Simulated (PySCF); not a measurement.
# How long does B3LYP take for OsNO3?

OsNO3 has 5 atoms, and is taken here with a charge of −2 and with spin multiplicity 2. A run at the B3LYP-D3(BJ)/ma-def2-SVP level (108 basis functions) needed 71 s in PySCF, on 1 thread of an Arm Neoverse V1. Every run below took under five minutes.

Neighbour distances: Os–O 1.77 Å, Os–N 1.71 Å. Single points, run with PySCF 2.14.0 (with in-house routines). Settings: unrestricted; density fitting; core potential. Hardware for each run: 1 thread of an Arm Neoverse V1.

| Method | Basis | Energy (hartree) | Wall time |
| --- | --- | --- | --- |
| B3LYP-D3(BJ) | ma-def2-SVP (108 functions) | −370.90270 | 71 s |
| TPSSh-D3(BJ) | def2-SVP (88 functions) | −370.77708 | 68 s |

No ratio is drawn from the two times, since the runs differ in settings. The highest filled level lies above zero in at least one run, where the extra charge is then held only by the finite basis.

Each time is the wall time of a single run on a host shared with other jobs, which makes it rough. Results belong to these settings; their convergence is not shown here.
